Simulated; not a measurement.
# The cost of calculations on C6H5FSe

C6H5FSe (SMILES C=Cc1cc(F)c[se]1) has 13 atoms, and is taken here as neutral and with spin multiplicity 1. A run at the CCSD(T)/def2-SVP level (155 basis functions) finished in 2.7 min, on 2 threads of an Arm Neoverse V1. Every run below took under five minutes.

Neighbour distances: C–Se 1.87 to 1.90 Å, C–F 1.34 Å, C–C 1.34 to 1.45 Å, C–H 1.09 to 1.10 Å. Single points, computed with an electronic-structure code. Hardware for each run: 2 threads of an Arm Neoverse V1.

| Method | Basis | Energy (hartree) | Correlation energy (hartree) | Wall time | Notes |
| --- | --- | --- | --- | --- | --- |
| MP2 | def2-TZVPP (335 functions) | −2730.94105 | −1.46949 | 36 s | 16 frozen orbitals |
| CCSD(T) | def2-SVP (155 functions) | −2730.07938 | −1.28643 | 2.7 min | 16 frozen orbitals |

No cost ratio is given, since the runs differ in settings.

Another geometry was used too. Neighbour distances: C–Se 1.85 to 1.88 Å, C–F 1.34 Å, C–C 1.33 to 1.44 Å, C–H 1.07 to 1.08 Å. Single point, run with an electronic-structure code. Settings: def2-SVP (155 functions); no search from other starts. r²SCAN-D4 took 3.6 s on 2 threads of an Intel Xeon at 2.7 GHz. Result: energy −2732.27555 hartree, HOMO–LUMO gap 3.38 eV.

The CCSD(T)/def2-SVP run was launched with `dft run input.yaml --threads 2 --pin off --max-ram 5220MiB --events-out events.jsonl --progress --plain --runs-dir runs`.

Times are wall-clock times, each measured once on a shared host, where other jobs can slow it. The times of the program are those of a development build of December 2026. Unless noted, its times include a search for a lower state from other starts. Results belong to these settings; their convergence is not shown here.
